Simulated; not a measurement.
# What PBE0 and CCSD(T) cost for CH3AuMg

CH3AuMg (SMILES [CH3][Mg][Au]) has 6 atoms, and is taken here as neutral and with spin multiplicity 1. A run at the CCSD(T)/def2-TZVPP level (161 basis functions) took 3.0 min, on 2 threads of an AMD EPYC (Zen 3). Every run below took under five minutes.

Neighbour distances: Mg–Au 2.48 Å, Mg–C 2.09 Å, C–H 1.10 Å. Single points, computed with an electronic-structure code. Settings: core potential. Hardware for each run: 2 threads of an AMD EPYC (Zen 3).

| Method | Basis | Energy (hartree) | Correlation energy (hartree) | HOMO–LUMO gap (eV) | Dipole (D) | Wall time | Notes |
| --- | --- | --- | --- | --- | --- | --- | --- |
| PBE0 | def2-TZVPD (142 functions) | −375.61567 | – | 4.92 | 0.30 | 7.5 s | also forces |
| CCSD(T) | def2-TZVPP (161 functions) | −375.08094 | −1.02429 | – | – | 3.0 min | 2 frozen orbitals |

No ratio is drawn from the two times, since the runs differ in settings.

The CCSD(T)/def2-TZVPP run was launched with `dft run input.yaml --threads 2 --pin off --max-ram 4350MiB --events-out events.jsonl --progress --plain --runs-dir runs`.

Times are wall-clock times, each measured once on a shared host, where other jobs can slow it. The program was a development build of December 2026, and later builds may differ in speed. Unless noted, its times include a search for a lower state from other starts. The results hold for the settings shown, and need not be converged.
